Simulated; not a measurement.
# Timings for AlNH4: PBE, CCSDT and more

AlNH4 has 6 atoms, and is taken here as neutral and with spin multiplicity 5, which need not be its ground state. A run at the CCSDT/6-31G* level (42 basis functions) finished in 18 s, on 1 thread of an Arm Neoverse V1. Every run below took under a minute.

Neighbour distances: Al–N 1.90 Å, Al–H 1.76 Å, N–H 1.02 Å. Single points, run with an electronic-structure code. Each one ran with 1 thread of an Arm Neoverse V1.

| Method | Basis | Energy (hartree) | Correlation energy (hartree) | Dipole (D) | Wall time | Notes |
| --- | --- | --- | --- | --- | --- | --- |
| PBE | cc-pVDZ (52 functions) | −299.08785 | – | – | 3.7 s | unrestricted |
| r²SCAN | cc-pVDZ (52 functions) | −299.24703 | – | 3.65 | 8.5 s | unrestricted; also forces |
| HF | cc-pVDZ (52 functions) | −298.43535 | – | – | 1.5 s | unrestricted |
| B3LYP | cc-pVDZ (52 functions) | −299.31228 | – | – | 2.1 s | unrestricted |
| HSE06 | cc-pVDZ (52 functions) | −299.10387 | – | – | 2.6 s | unrestricted |
| ωB97X-V | cc-pVDZ (52 functions) | −299.20994 | – | – | 9.0 s | unrestricted |
| B2PLYP | cc-pVDZ (52 functions) | −299.10112 | – | – | 3.5 s | 6 frozen orbitals; unrestricted |
| RPA@PBE | cc-pVDZ (52 functions) | −298.82727 | −0.42131 | – | 6.5 s | 6 frozen orbitals; unrestricted |
| CCSDT | 6-31G* (42 functions) | −298.63574 | −0.24116 | – | 18 s | 6 frozen orbitals; restricted open-shell |

No ratio to PBE/cc-pVDZ is drawn for the higher levels, because of different settings or searches for a lower state. The T1 diagnostic reaches 0.058, so coupled cluster is less dependable here than usual.

The CCSDT/6-31G* run was launched with `dft run in.yaml --threads 1 --pin off --events-out ev --progress --plain --max-ram 2393MiB`.

Each time is the wall time of a single run on a host shared with other jobs, which makes it rough. The program was a development build of December 2026, and later builds may differ in speed. Unless noted, its times include a search for a lower state from other starts. Results belong to these settings; their convergence is not shown here.
